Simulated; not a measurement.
# InGeSiH2 at 2 levels of theory: results, times and hardware

InGeSiH2 has 5 atoms, and is taken here with a charge of +1 and with spin multiplicity 3, which need not be its ground state. A run at the r²SCAN-D4/def2-SVP level (86 basis functions) took 21 s, on 1 thread of an Arm Neoverse N1.

Neighbour distances: Ge–Si 2.29 Å, Si–H 1.52 Å. No bond of normal length joins GeSiH, In and H, which come within 1.70 Å. Single points, computed with an electronic-structure code. Settings: unrestricted. Hardware for each run: 1 thread of an Arm Neoverse N1.
- r²SCAN-D4 (def2-SVP, 86 functions; no search from other starts; core potential): 21 s; energy −2557.13167 hartree
- HF (STO-3G, 56 functions): 37 s; energy −8020.98514 hartree

No ratio is drawn from the two times, since the runs differ in settings.

The r²SCAN-D4/def2-SVP run was launched with `dft run input.yaml --threads 1 --pin off --max-ram 2610MiB --events-out events.jsonl --progress --plain --runs-dir runs`.

Each time is the wall time of a single run on a host shared with other jobs, which makes it rough. The times of the program are those of a development build of December 2026. Unless noted, its times include a search for a lower state from other starts. Results belong to these settings; their convergence is not shown here.
